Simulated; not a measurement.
# What PBE and CCSD(T) cost for Si3N4

Si3N4 has 7 atoms, and is taken here as neutral and with spin multiplicity 1. A run at the CCSD(T)/def2-TZVPP level (250 basis functions) took 8.3 min, on 4 threads of an Arm Neoverse V1, building on an earlier run.

Neighbour distances: Si–N 1.62 to 2.02 Å, N–N 1.26 Å. Single points, run with an electronic-structure code. Settings: no search from other starts; started from an earlier run. Each one ran with 4 threads of an Arm Neoverse V1.

| Method | Basis | Energy (hartree) | Correlation energy (hartree) | HOMO–LUMO gap (eV) | Dipole (D) | Wall time | Notes |
| --- | --- | --- | --- | --- | --- | --- | --- |
| PBE-D4 | def2-TZVP (235 functions) | −1086.85403 | – | 1.26 | 0.44 | 3.3 s | also forces |
| r²SCAN-D4 | def2-TZVP (235 functions) | −1087.31237 | – | 1.55 | – | 6.0 s |  |
| LC-ωPBE | def2-TZVP (235 functions) | −1087.02071 | – | 7.65 | – | 3.8 s |  |
| PBE0-D4 | def2-TZVP (235 functions) | −1086.89545 | – | 3.06 | – | 5.5 s |  |
| ωB97M-V | def2-TZVP (235 functions) | −1087.41189 | – | 6.99 | – | 13 s |  |
| CCSD(T) | def2-TZVPP (250 functions) | −1085.74892 | −1.18453 | – | – | 8.3 min | 19 frozen orbitals |

No ratio to PBE-D4/def2-TZVP is drawn for the higher levels, since the runs differ in settings.

The CCSD(T)/def2-TZVPP run was launched with `dft run in.yaml --threads 4 --pin off --events-out ev --progress --plain --max-ram 4787MiB`.

Each time is the wall time of a single run on a shared host, where other jobs can slow it. The program was a development build of December 2026, and later builds may differ in speed. Results belong to these settings; their convergence is not shown here.
